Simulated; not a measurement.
# How long does r²SCAN take for GeSiHCl?

GeSiHCl has 4 atoms, and is taken here as neutral and with spin multiplicity 1. A run at the r²SCAN-D4/def2-SVP level (73 basis functions) finished in 2.1 s, on 1 thread of an Intel Xeon Platinum 8259CL (Cascade Lake).

Neighbour distances: Ge–Cl 2.48 Å, Ge–Si 2.41 Å, Si–Cl 2.32 Å, Ge–H 1.67 Å. Single points, computed with an electronic-structure code. Hardware for each run: 1 thread of an Intel Xeon Platinum 8259CL (Cascade Lake).

| Method | Basis | Energy (hartree) | HOMO–LUMO gap (eV) | Wall time | Notes |
| --- | --- | --- | --- | --- | --- |
| r²SCAN-D4 | def2-SVP (73 functions) | −2826.70640 | 1.62 | 2.1 s | no search from other starts |
| HF | STO-3G (37 functions) | −2792.46002 | – | 0.36 s |  |

No cost ratio is given, since the runs differ in settings.

The r²SCAN-D4/def2-SVP run was launched with `dft run input.yaml --threads 1 --pin off --max-ram 2610MiB --events-out events.jsonl --progress --plain --runs-dir runs`.

Times are wall-clock times, each measured once on a shared host, where other jobs can slow it. The program was a development build of December 2026, and later builds may differ in speed. Unless noted, its times include a search for a lower state from other starts. Results belong to these settings; their convergence is not shown here.
